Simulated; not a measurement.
# Li3CuF4 at 2 levels of theory: results, times and hardware

The system is a crystal of composition Li3CuF4. A run at the r²SCAN level (16 atoms, 4×5×5 k mesh) needed 1.8 min, on 1 thread of an Intel Xeon Platinum 8488C (Sapphire Rapids). Every run below took under five minutes.

Cell: 16 atoms, space group Pmn2_1, edges of 6.437, 5.545 and 5.124 Å, angles of 90°, 11.43 Å³ per atom. Single points with forces, stress, populations and field gradients, run with an electronic-structure code. Settings: a 4×5×5 k mesh; no spin polarisation. Hardware for each run: 1 thread of an Intel Xeon Platinum 8488C (Sapphire Rapids).

| Method | Basis | Gap (eV) | Pressure (GPa) | Largest force (eV/Å) | Wall time | Notes |
| --- | --- | --- | --- | --- | --- | --- |
| PBE | PAW, 420 eV | 0.98 | −0.4 | 0.039 | 68 s | also fields on a grid |
| r²SCAN | PAW, 500 eV | 1.28 | −3.4 | 0.052 | 1.8 min |  |

No ratio is drawn from the two times, since the runs differ in settings.

The r²SCAN run was launched with `dft run input.yaml --threads 1 --pin off --max-ram 2560MiB --backend cpu --events-out ev --progress --plain --runs-dir out`.

Each time is the wall time of a single run on a host shared with other jobs, which makes it rough. The times of the program are those of a development build of December 2026. Gaps are read on the k mesh, which can miss the band edges. Results belong to these settings; their convergence is not shown here.
